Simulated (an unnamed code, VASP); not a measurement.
# Timings for InGa3N4: PBE, HSE06 and more

The system is a crystal of composition InGa3N4. A run at the HSE06 level (8 atoms, 4×4×2 k mesh) needed 54 s in the unnamed code, on 4 threads of an Arm Neoverse V1.

Cell: 8 atoms, space group P-4m2, edges of 3.258, 3.258 and 9.301 Å, angles of 90°, 12.34 Å³ per atom. Single points with forces, stress and bands on a path, run with the unnamed code. Settings: no spin polarisation. Each run used 4 threads of an Arm Neoverse V1.

| Method | Basis | k mesh | Gap (eV) | Pressure (GPa) | Largest force (eV/Å) | Wall time |
| --- | --- | --- | --- | --- | --- | --- |
| PBE | PAW, 420 eV | 8×8×4 | 0.89 | 5.5 | 0.026 | 10 s |
| r²SCAN | PAW, 500 eV | 8×8×4 | 1.24 | 0.0 | 0.002 | 13 s |
| HSE06 | PAW, 420 eV | 4×4×2 | 2.03 | −0.5 | 0.154 | 54 s |
| PBE0 | PAW, 420 eV | 4×4×2 | 2.72 | −0.7 | 0.157 | 54 s |

No ratio to PBE is drawn for r²SCAN, HSE06 or PBE0, since the runs differ in settings.

Starting cell: 8 atoms, space group P-4m2, edges of 3.294, 3.294 and 9.397 Å, angles of 90°, 12.75 Å³ per atom. Relaxation of cell and atoms, run with VASP 6.6.1. Settings: plane waves to 660 eV with PAW (Ga_d, In_d, N); an 8×8×4 k mesh; no spin polarisation. r²SCAN result: relaxed volume 12.40 Å³/atom, gap 1.23 eV.

The HSE06 run was launched with `dft run input.yaml --threads 4 --pin off --max-ram 6451MiB --backend cpu --events-out ev --progress --plain --runs-dir out`.

Times are wall-clock times, each measured once on a shared host, where other jobs can slow it. The unnamed code was a development build of December 2026, and later builds may differ in speed. Gaps are read on the k mesh, which can miss the band edges. Results belong to these settings; their convergence is not shown here.
